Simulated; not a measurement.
# Timings for CH5LiSn: HF and r²SCAN

CH5LiSn (SMILES [LiH-][SnH+][CH3]) has 8 atoms, and is taken here as neutral and with spin multiplicity 1. A run at the r²SCAN-D4/def2-SVP level (74 basis functions) finished in 6.9 s, on 1 thread of an AMD EPYC (Zen 3).

Neighbour distances include: Sn–C 2.23 Å, Li–Sn 2.74 Å, Sn–H 1.82 Å, C–H 1.09 Å. Single points, computed with an electronic-structure code. Hardware for each run: 1 thread of an AMD EPYC (Zen 3).
- r²SCAN-D4 (def2-SVP, 74 functions; no search from other starts; core potential): 6.9 s; energy −262.85179 hartree
- HF (STO-3G, 42 functions): 1.3 s; energy −6010.91730 hartree

No ratio is drawn from the two times, since the runs differ in settings.

The r²SCAN-D4/def2-SVP run was launched with `dft run input.yaml --threads 1 --pin off --max-ram 2610MiB --events-out events.jsonl --progress --plain --runs-dir runs`.

Each time is the wall time of a single run on a host shared with other jobs, which makes it rough. The times of the program are those of a development build of December 2026. Unless noted, its times include a search for a lower state from other starts. The results hold for the settings shown, and need not be converged.
